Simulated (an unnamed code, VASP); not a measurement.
# Si10C10F4 at 2 levels of theory: results, times and hardware

The system is a slab of composition Si10C10F4. A run at the HSE06 level (24 atoms, 4×3×1 k mesh) took 14 s in the unnamed code, on one NVIDIA GB300 GPU and 8 threads of an Arm Neoverse V2.

Cell: 24 atoms, edges of 3.081, 4.357 and 29.363 Å, angles of 90°. Single point with forces, populations and analysis of states, computed with the unnamed code. Settings: plane waves to 420 eV with PAW; a 4×3×1 k mesh; no spin polarisation. HSE06 took 14 s on one NVIDIA GB300 GPU and 8 threads of an Arm Neoverse V2. Result: gap 2.38 eV, largest force 0.538 eV/Å.

The forces show that the atoms are well away from equilibrium.

The cell is the same as above. Single point with forces and stress, computed with VASP 6.6.1. Settings: plane waves to 520 eV with PAW (C, F, Si); a 6×4×1 k mesh; no spin polarisation. PBEsol result: gap 1.27 eV, largest force 0.344 eV/Å.

Each time is the wall time of a single run on a shared host, where other jobs can slow it. Other jobs may have used the GPU too. The times of the unnamed code are those of a development build of December 2026. Gaps lie between the cell's highest filled and lowest empty level on the k mesh. The results hold for the settings shown, and need not be converged.
